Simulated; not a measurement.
# The cost of calculations on C2H6MgS

C2H6MgS has 10 atoms, and is taken here as neutral and with spin multiplicity 1. A run at the CCSD(T)/def2-TZVPP level (220 basis functions) finished in 2.7 min, on 4 threads of an Intel Xeon at 2.5 GHz, building on an earlier run. Every run below took under five minutes.

Neighbour distances: Mg–S 2.33 Å, C–S 1.85 Å, Mg–C 2.10 Å, C–H 1.11 Å. Single points, run with an electronic-structure code. Settings: no search from other starts. Each one ran with 4 threads of an Intel Xeon at 2.5 GHz.

| Method | Basis | Energy (hartree) | Correlation energy (hartree) | HOMO–LUMO gap (eV) | Dipole (D) | Wall time | Notes |
| --- | --- | --- | --- | --- | --- | --- | --- |
| PBE-D4 | def2-TZVP (167 functions) | −677.75354 | – | 3.56 | – | 5.5 s | started from an earlier run |
| revPBE-D4 | def2-TZVP (167 functions) | −678.03898 | – | 3.61 | – | 5.6 s | started from an earlier run |
| r²SCAN-D4 | def2-TZVP (167 functions) | −678.05512 | – | 4.20 | 1.69 | 8.6 s | started from an earlier run; also forces |
| HF | STO-3G (34 functions) | −668.62869 | – | 14.55 | – | 1.1 s |  |
| BHLYP-D4 | def2-TZVP (167 functions) | −678.11134 | – | 6.97 | – | 8.1 s | started from an earlier run |
| CAM-B3LYP-D4 | def2-TZVP (167 functions) | −678.12602 | – | 7.42 | – | 7.5 s | started from an earlier run |
| PBE0-D4 | def2-TZVP (167 functions) | −677.81870 | – | 5.39 | – | 7.0 s | started from an earlier run |
| PBE-QIDH | def2-TZVP (167 functions) | −677.67583 | – | – | – | 14 s | 8 frozen orbitals; started from an earlier run |
| MP2 | def2-TZVP (167 functions) | −677.15153 | −0.71897 | – | – | 5.5 s | 8 frozen orbitals; started from an earlier run |
| RPA@PBE | def2-TZVP (167 functions) | −677.58925 | −1.19477 | – | – | 7.0 s | 8 frozen orbitals; started from an earlier run |
| CCSD(T) | def2-TZVPP (220 functions) | −677.25064 | −0.81594 | – | – | 2.7 min | 8 frozen orbitals; started from an earlier run |

No ratio to PBE-D4/def2-TZVP is drawn for the higher levels, because of different settings or a start from an earlier run.

The CCSD(T)/def2-TZVPP run was launched with `dft run in.yaml --threads 4 --pin off --events-out ev --progress --plain --max-ram 3916MiB`.

Each time is the wall time of a single run on a shared host, where other jobs can slow it. The program was a development build of December 2026, and later builds may differ in speed. Results belong to these settings; their convergence is not shown here.
